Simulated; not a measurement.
# How long does CCSD(T) take for CH2AlF2?

CH2AlF2 has 6 atoms, and is taken here with a charge of −1 and with spin multiplicity 1. A run at the CCSD(T)/def2-TZVPPD level (199 basis functions) took 77 s, on 2 threads of an Arm Neoverse V1.

Neighbour distances: Al–C 2.12 Å, C–F 1.40 Å, Al–H 1.68 Å, C–H 1.10 Å. Single points, computed with an electronic-structure code. Settings: def2-TZVPPD (199 functions). Hardware for each run: 2 threads of an Arm Neoverse V1.

| Method | Energy (hartree) | Correlation energy (hartree) | HOMO–LUMO gap (eV) | Wall time | Notes |
| --- | --- | --- | --- | --- | --- |
| PBE-D4 | −481.14764 | – | – | 2.1 s |  |
| r²SCAN-D4 | −481.38107 | – | – | 4.7 s |  |
| B3LYP-D4 | −481.55232 | – | – | 3.6 s |  |
| PBE0-D4 | −481.16619 | – | 2.96 | 3.0 s |  |
| ωB97M-V | −481.43477 | – | – | 10 s |  |
| CCSD(T) | −480.70055 | −0.80617 | – | 77 s | 8 frozen orbitals |

With matching settings and hardware, r²SCAN-D4 took about 2.2 times as long as PBE-D4, ωB97M-V about 4.7 times and CCSD(T) about 36 times. The highest filled level lies above zero in at least one run, where the extra charge is then held only by the finite basis.

The CCSD(T) run was launched with `dft run in.yaml --threads 2 --pin off --events-out ev --progress --plain --max-ram 4352MiB`.

Times are wall-clock times, each measured once on a host shared with other jobs, which makes it rough. The program was a development build of December 2026, and later builds may differ in speed. Unless noted, its times include a search for a lower state from other starts. Results belong to these settings; their convergence is not shown here.
